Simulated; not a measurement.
# CdO: results and run times by method

The system is a crystal of composition CdO. A run at the r²SCAN level (8 atoms, 8×8×8 k mesh) finished in 41 s, on 1 thread of an Intel Xeon 6975P-C (Granite Rapids), building on an earlier run.

Cell: 8 atoms, space group Fddd, edges of 7.097, 6.248 and 5.988 Å, angles of 70.9°, 56.3° and 52.9°, 22.00 Å³ per atom. Single points, run with an electronic-structure code. Settings: an 8×8×8 k mesh; no spin polarisation. Hardware for each run: 1 thread of an Intel Xeon 6975P-C (Granite Rapids).

| Method | Basis | Gap (eV) | Pressure (GPa) | Largest force (eV/Å) | Wall time | Notes |
| --- | --- | --- | --- | --- | --- | --- |
| PBE | PAW, 420 eV | 0.26 | – | – | 26 s | started from an earlier run; also analysis of states |
| PBEsol | PAW, 420 eV | 0.22 | −3.2 | 0.145 | 2.5 min | also forces, stress, bands on a path, DOS, Bader charges, populations and fields on a grid |
| r²SCAN | PAW, 500 eV | 0.53 | – | – | 41 s | started from an earlier run; also analysis of states |

No ratio to PBE is drawn for r²SCAN, since the runs differ in settings.

The r²SCAN run was launched with `dft run input.yaml --threads 1 --pin off --max-ram 2560MiB --backend cpu --events-out ev --progress --plain --runs-dir out`.

Times are wall-clock times, each measured once on a host shared with other jobs, which makes it rough. The program was a development build of December 2026, and later builds may differ in speed. Gaps are read on the k mesh, which can miss the band edges. The results hold for the settings shown, and need not be converged.
